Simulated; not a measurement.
# VSi127C128: results and run times by method

The system is a supercell of composition VSi127C128 with a charge of −2 per cell. A run at the HSE06 level (256 atoms, 1×1×1 shifted k mesh) took 9.3 min, on one NVIDIA GB300 GPU and 8 threads of an Arm Neoverse V2.

Cell: 256 atoms, edges of 12.312, 10.663 and 20.152 Å, angles of 90°, 10.33 Å³ per atom. Single point with forces, populations and analysis of states, run with an electronic-structure code. Settings: plane waves to 420 eV with PAW; a 1×1×1 shifted k mesh; spin-polarised; symmetry off. HSE06 took 9.3 min on one NVIDIA GB300 GPU and 8 threads of an Arm Neoverse V2. Result: largest force 0.416 eV/Å.

At one k point in this cell, the results of HSE06 may be off.

Starting cell: 256 atoms, edges of 12.312, 10.663 and 20.152 Å, angles of 90°, 10.33 Å³ per atom. Its atoms' positions may differ from those above. Relaxation of the atoms, computed with an electronic-structure code. Further output: populations. Settings: plane waves to 420 eV with PAW; a 1×1×1 shifted k mesh; spin-polarised; symmetry off. PBEsol took 25 s on one NVIDIA GB200 GPU and 8 threads of an Arm Neoverse V2. Result: gap 0.05 eV, net moment 2.87 μB.

The HSE06 run was launched with `dft run in.yaml --threads 8 --pin off --max-ram 118750MiB --runs-dir r --events-out ev --progress --plain --backend cuda --devices 0,`.

Times are wall-clock times, each measured once on a host shared with other jobs, which makes it rough. Other jobs may have used the GPU too. The times of the program are those of a development build of December 2026. With spin, its times can include a search for a lower state. Gaps lie between the cell's highest filled and lowest empty level on the k mesh. Results belong to these settings; their convergence is not shown here.
